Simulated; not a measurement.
# The cost of calculations on C4H8Cl2O

C4H8Cl2O (SMILES COCCC(Cl)Cl) has 15 atoms, and is taken here as neutral and with spin multiplicity 1. A run at the CCSD(T)/def2-SVP level (146 basis functions) finished in 34 s, on 4 threads of an Arm Neoverse V1.

Neighbour distances: C–Cl 1.80 Å, C–O 1.40 to 1.41 Å, C–C 1.52 Å, C–H 1.09 to 1.11 Å. Single points, run with an electronic-structure code. Each run used 4 threads of an Arm Neoverse V1.
- MP2 (def2-TZVPP, 351 functions; 15 frozen orbitals): 11 s; energy −1151.39591 hartree, correlation energy −1.30773 hartree
- CCSD(T) (def2-SVP, 146 functions; 15 frozen orbitals): 34 s; energy −1150.63216 hartree, correlation energy −1.12486 hartree

No ratio is drawn from the two times, since the runs differ in settings.

Another geometry was used too. Neighbour distances: C–Cl 1.78 Å, C–O 1.40 to 1.41 Å, C–C 1.52 to 1.54 Å, C–H 1.09 to 1.10 Å. Single point, computed with an electronic-structure code. Settings: def2-SVP (146 functions); no search from other starts. r²SCAN-D4 took 2.4 s on 4 threads of an Arm Neoverse V1. Result: energy −1152.19080 hartree.

The CCSD(T)/def2-SVP run was launched with `dft run input.yaml --threads 4 --pin off --max-ram 7830MiB --events-out events.jsonl --progress --plain --runs-dir runs`.

Times are wall-clock times, each measured once on a shared host, where other jobs can slow it. The times of the program are those of a development build of December 2026. Unless noted, its times include a search for a lower state from other starts. Results belong to these settings; their convergence is not shown here.
